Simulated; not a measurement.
# C3H6O4S: results and run times by method

C3H6O4S (SMILES CCS(=O)(=O)OC=O) has 14 atoms, and is taken here as neutral and with spin multiplicity 1. A run at the CCSD(T)/def2-SVP level (146 basis functions) finished in 40 s, on 4 threads of an Arm Neoverse V1. Every run below took under a minute.

Neighbour distances include: S–O 1.45 to 1.73 Å, C–S 1.80 Å, C–O 1.20 to 1.36 Å, C–C 1.52 Å. Single points, run with an electronic-structure code. Each run used 4 threads of an Arm Neoverse V1.
- PBE0 (def2-SVPD, 227 functions; also forces): 7.2 s; energy −815.96427 hartree, HOMO–LUMO gap 8.01 eV, dipole 3.65 D
- MP2 (def2-TZVPP, 343 functions; 12 frozen orbitals): 9.9 s; energy −815.86672 hartree, correlation energy −1.63742 hartree
- CCSD(T) (def2-SVP, 146 functions; 12 frozen orbitals): 40 s; energy −814.90836 hartree, correlation energy −1.37986 hartree

No ratio to PBE0/def2-SVPD is drawn for MP2/def2-TZVPP or CCSD(T)/def2-SVP, since the runs differ in settings.

Another geometry was used too. Neighbour distances include: S–O 1.42 to 1.70 Å, C–S 1.80 Å, C–O 1.19 to 1.32 Å, C–C 1.51 Å. Single point, computed with an electronic-structure code. Settings: def2-SVP (146 functions); no search from other starts. r²SCAN-D4 took 2.1 s on 4 threads of an Arm Neoverse V1. Result: energy −816.27506 hartree.

The CCSD(T)/def2-SVP run was launched with `dft run input.yaml --threads 4 --pin off --max-ram 7830MiB --events-out events.jsonl --progress --plain --runs-dir runs`.

Each time is the wall time of a single run on a host shared with other jobs, which makes it rough. The times of the program are those of a development build of December 2026. Unless noted, its times include a search for a lower state from other starts. The results hold for the settings shown, and need not be converged.
